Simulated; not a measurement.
What PBE and r²SCAN cost for Mg5Te3

The system is a crystal of composition Mg5Te3. A run at the r²SCAN level (16 atoms, 6×6×6 k mesh) took 90 s, on 1 thread of an Intel Xeon 6975P-C (Granite Rapids). Every run below took under five minutes.

Cell: 16 atoms, space group I4/mcm, edges of 8.429 Å, angles of 123°, 123° and 84.9°, 25.16 Å³ per atom. Single points with forces and stress, computed with an electronic-structure code. Settings: a 6×6×6 k mesh; no spin polarisation. Each run used 1 thread of an Intel Xeon 6975P-C (Granite Rapids).

Method  Basis        Gap (eV)  Pressure (GPa)  Largest force (eV/Å)  Wall time  Notes
PBE     PAW, 420 eV  none      0.0             0.013                 4.8 min    also bands on a path, DOS, populations and fields on a grid
r²SCAN  PAW, 500 eV  none      −0.7            0.105                 90 s

No ratio is drawn from the two times, since the runs differ in settings.

The r²SCAN run was launched with:
    dft run input.yaml --threads 1 --pin off --max-ram 2560MiB --backend cpu --events-out ev --progress --plain --runs-dir out

Each time is the wall time of a single run on a host shared with other jobs, which makes it rough. The program was a development build of December 2026, and later builds may differ in speed. Results belong to these settings; their convergence is not shown here.
